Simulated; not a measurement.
How long does CCSD(T) take for CH4FGaSi?

CH4FGaSi (SMILES F[SiH]1[CH2][GaH]1) has 8 atoms, and is taken here as neutral and with spin multiplicity 1. A run at the CCSD(T)/def2-TZVPP level (208 basis functions) needed 2.4 min, on 2 threads of an Arm Neoverse V1. Every run below took under five minutes.

Neighbour distances include: Ga–Si 2.30 Å, Ga–C 2.06 Å, Si–F 1.60 Å, Si–C 1.84 Å. Single points, computed with an electronic-structure code. Each run used 2 threads of an Arm Neoverse V1.

Method        Basis                       Energy (hartree)  Correlation energy (hartree)  HOMO–LUMO gap (eV)  Dipole (D)  Wall time  Notes
LDA           def2-TZVPP (208 functions)  −2349.57681       –                             2.30                –           1.9 s
revPBE-D4     def2-TZVPP (208 functions)  −2354.54693       –                             2.47                –           3.0 s
B97M-V        def2-TZVPP (208 functions)  −2354.30254       –                             2.69                –           16 s
r²SCAN-D4     def2-TZVPP (208 functions)  −2354.67716       –                             2.82                1.84        8.5 s      also forces
CAM-B3LYP-D4  def2-TZVPP (208 functions)  −2354.85746       –                             6.36                –           6.0 s
HSE06-D4      def2-TZVPP (208 functions)  −2354.24794       –                             3.42                –           5.5 s
PBE0-D4       def2-TZVPP (208 functions)  −2354.26183       –                             4.18                –           5.5 s
PBE-QIDH      def2-TZVPP (208 functions)  −2353.81482       –                             –                   –           9.0 s      16 frozen orbitals
MP2           def2-QZVPP (393 functions)  −2352.99780       −1.05769                      –                   –           30 s       16 frozen orbitals
RPA@PBE       def2-TZVPP (208 functions)  −2353.04213       −1.22771                      –                   –           7.0 s      16 frozen orbitals
CCSD(T)       def2-TZVPP (208 functions)  −2352.70252       −0.81817                      –                   –           2.4 min    16 frozen orbitals

On like hardware and at like settings, PBE-QIDH/def2-TZVPP took about 4.9 times as long as LDA/def2-TZVPP, RPA@PBE/def2-TZVPP about 3.8 times and CCSD(T)/def2-TZVPP about 79 times. No ratio to LDA/def2-TZVPP is drawn for r²SCAN-D4/def2-TZVPP or MP2/def2-QZVPP, since the runs differ in settings.

The CCSD(T)/def2-TZVPP run was launched with:
    dft run in.yaml --threads 2 --pin off --events-out ev --progress --plain --max-ram 4352MiB

Each time is the wall time of a single run on a shared host, where other jobs can slow it. The program was a development build of December 2026, and later builds may differ in speed. Unless noted, its times include a search for a lower state from other starts. Results belong to these settings; their convergence is not shown here.
